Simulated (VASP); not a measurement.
Y2AlGe4: results and run times by method

The system is a crystal of composition Y2AlGe4. A run at the r²SCAN level (7 atoms, 6×6×8 k mesh) finished in 17 min in VASP, with 1 MPI rank on an AMD EPYC (Zen 5).

Cell: 7 atoms, space group P4/mmm, edges of 6.168, 6.168 and 4.080 Å, angles of 90°, 22.17 Å³ per atom. Single points with forces and stress, run with VASP 6.6.1. Settings: a 6×6×8 k mesh; no spin polarisation. Each run used 1 MPI rank on an AMD EPYC (Zen 5).

Method  Basis                         Gap (eV)  Pressure (GPa)  Largest force (eV/Å)  Wall time  Notes
PBE     PAW (Al, Ge_d, Y_sv), 500 eV  none      −0.1            0.007                 4.8 min    also fields on a grid
r²SCAN  PAW (Al, Ge_d, Y_sv), 550 eV  none      −1.1            0.164                 17 min

No cost ratio is given, since the runs differ in settings. The time of r²SCAN includes a first step with PBE, which took 4.1 min.

Each step of the r²SCAN run was launched with:
    mpirun -np 1 vasp_std > vasp.out

Times are wall-clock times, each measured once on a shared host, where other jobs can slow it. The results hold for the settings shown, and need not be converged.
